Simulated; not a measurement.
# Timings for C5H15CoO6: PBE, CCSD(T) and more

C5H15CoO6 has 27 atoms, and is taken here with a charge of +2 and with spin multiplicity 1. A run at the CCSD(T)/def2-SVP level (260 basis functions) finished in 52 s, on one NVIDIA H100 GPU and 2 threads of an AMD EPYC 7R13 (Zen 3), building on an earlier run. Every run below took under five minutes.

Neighbour distances include: Co–O 1.83 to 1.97 Å, C–O 1.30 Å, C–C 1.40 to 1.49 Å, O–H 0.97 to 0.98 Å. Single points, run with an electronic-structure code. Settings: no search from other starts. Hardware for each run: one NVIDIA H100 GPU and 2 threads of an AMD EPYC 7R13 (Zen 3).

| Method | Basis | Energy (hartree) | Correlation energy (hartree) | HOMO–LUMO gap (eV) | Wall time | Notes |
| --- | --- | --- | --- | --- | --- | --- |
| PBE-D4 | def2-TZVP (476 functions) | −2032.55067 | – | 1.10 | 22 s | density fitting; started from an earlier run |
| r²SCAN-D4 | def2-TZVP (476 functions) | −2033.16594 | – | 1.52 | 20 s | density fitting; started from an earlier run |
| HF | def2-TZVP (476 functions) | −2028.39884 | – | 11.85 | 15 s | density fitting; started from an earlier run |
| B3LYP-D4 | 6-31G (156 functions) | −2032.92182 | – | 3.34 | 43 s |  |
| HSE06-D4 | def2-TZVP (476 functions) | −2032.49879 | – | 2.81 | 29 s | density fitting; started from an earlier run |
| ωB97M-V | def2-TZVP (476 functions) | −2033.16118 | – | 8.01 | 29 s | density fitting; started from an earlier run; also forces |
| MP2 | def2-TZVP (476 functions) | −2031.18513 | −2.78602 | – | 27 s | 16 frozen orbitals; started from an earlier run |
| RPA@PBE | def2-TZVP (476 functions) | −2032.52686 | −4.42439 | – | 60 s | 16 frozen orbitals; started from an earlier run |
| CCSD(T) | def2-SVP (260 functions) | −2029.83005 | −2.37292 | – | 52 s | 16 frozen orbitals; started from an earlier run |

No ratio to PBE-D4/def2-TZVP is drawn for the higher levels, because of different settings or a start from an earlier run. A busy host probably lengthened these runs.

The CCSD(T)/def2-SVP run was launched with `dft run in.yaml --threads 2 --pin off --events-out ev --progress --plain --max-ram 32768MiB --backend cuda --devices 0, --max-vram 18GiB`.

Times are wall-clock times, each measured once on a host shared with other jobs, which makes it rough. Other jobs may have used the GPU too. The times of the program are those of a development build of December 2026. Results belong to these settings; their convergence is not shown here.
